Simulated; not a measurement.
# Timings for Zn15Sn16BiP32: PBEsol and HSE06

The system is a supercell of composition Zn15Sn16BiP32 with a charge of +2 per cell. A run at the HSE06 level (64 atoms, 1×1×1 shifted k mesh) finished in 85 s, on one NVIDIA GB300 GPU and 8 threads of an Arm Neoverse V2.

Cell: 64 atoms, edges of 11.244, 11.244 and 11.281 Å, angles of 90°, 22.28 Å³ per atom. Single point with forces, populations and analysis of states, run with an electronic-structure code. Settings: plane waves to 420 eV with PAW; a 1×1×1 shifted k mesh; spin-polarised; symmetry off. HSE06 took 85 s on one NVIDIA GB300 GPU and 8 threads of an Arm Neoverse V2. Result: largest force 0.403 eV/Å.

At one k point in this cell, the results of HSE06 may be off.

Starting cell: 64 atoms, edges of 11.244, 11.244 and 11.281 Å, angles of 90°, 22.28 Å³ per atom. Its atoms' positions may differ from those above. Relaxation of the atoms, run with an electronic-structure code. Further output: populations. Settings: plane waves to 420 eV with PAW; a 1×1×1 shifted k mesh; spin-polarised; symmetry off. PBEsol took 12 s on one NVIDIA GB300 GPU and 8 threads of an Arm Neoverse V2. Result: gap 0.21 eV, net moment 1.00 μB.

The HSE06 run was launched with `dft run in.yaml --threads 8 --pin off --max-ram 118750MiB --runs-dir r --events-out ev --progress --plain --backend cuda --devices 0,`.

Times are wall-clock times, each measured once on a host shared with other jobs, which makes it rough. Other jobs may have used the GPU too. The program was a development build of December 2026, and later builds may differ in speed. With spin, its times can include a search for a lower state. Gaps lie between the cell's highest filled and lowest empty level on the k mesh. The results hold for the settings shown, and need not be converged.
